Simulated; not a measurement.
# The cost of calculations on C3H2OZn

C3H2OZn (SMILES O=CC#[C][ZnH]) has 7 atoms, and is taken here as neutral and with spin multiplicity 1. A run at the CCSD(T)/def2-SVP level (97 basis functions) took 34 s, on 1 thread of an Intel Xeon at 2.5 GHz (Skylake/Cascade Lake).

Neighbour distances include: Zn–C 1.90 Å, C–O 1.21 Å, C–C 1.23 to 1.45 Å, Zn–H 1.53 Å. Single points, computed with an electronic-structure code. Hardware for each run: 1 thread of an Intel Xeon at 2.5 GHz (Skylake/Cascade Lake).

| Method | Basis | Energy (hartree) | Correlation energy (hartree) | HOMO–LUMO gap (eV) | Dipole (D) | Wall time | Notes |
| --- | --- | --- | --- | --- | --- | --- | --- |
| PBE0 | def2-TZVPD (220 functions) | −1969.65272 | – | 5.63 | 3.25 | 30 s | also forces |
| MP2 | def2-TZVPP (216 functions) | −1968.94078 | −1.51760 | – | – | 20 s | 9 frozen orbitals |
| CCSD(T) | def2-SVP (97 functions) | −1967.90941 | −0.95288 | – | – | 34 s | 9 frozen orbitals |

No ratio to PBE0/def2-TZVPD is drawn for MP2/def2-TZVPP or CCSD(T)/def2-SVP, since the runs differ in settings.

Another geometry was used too. Neighbour distances include: Zn–C 1.93 Å, C–O 1.20 Å, C–C 1.21 to 1.43 Å, Zn–H 1.49 Å. Single point, run with an electronic-structure code. Settings: def2-SVP (97 functions); no search from other starts. r²SCAN-D4 took 4.8 s on 1 thread of an Intel Xeon at 2.5 GHz (Skylake/Cascade Lake). Result: energy −1969.52412 hartree.

The CCSD(T)/def2-SVP run was launched with `dft run input.yaml --threads 1 --pin off --max-ram 2610MiB --events-out events.jsonl --progress --plain --runs-dir runs`.

Times are wall-clock times, each measured once on a shared host, where other jobs can slow it. The times of the program are those of a development build of December 2026. Unless noted, its times include a search for a lower state from other starts. The results hold for the settings shown, and need not be converged.
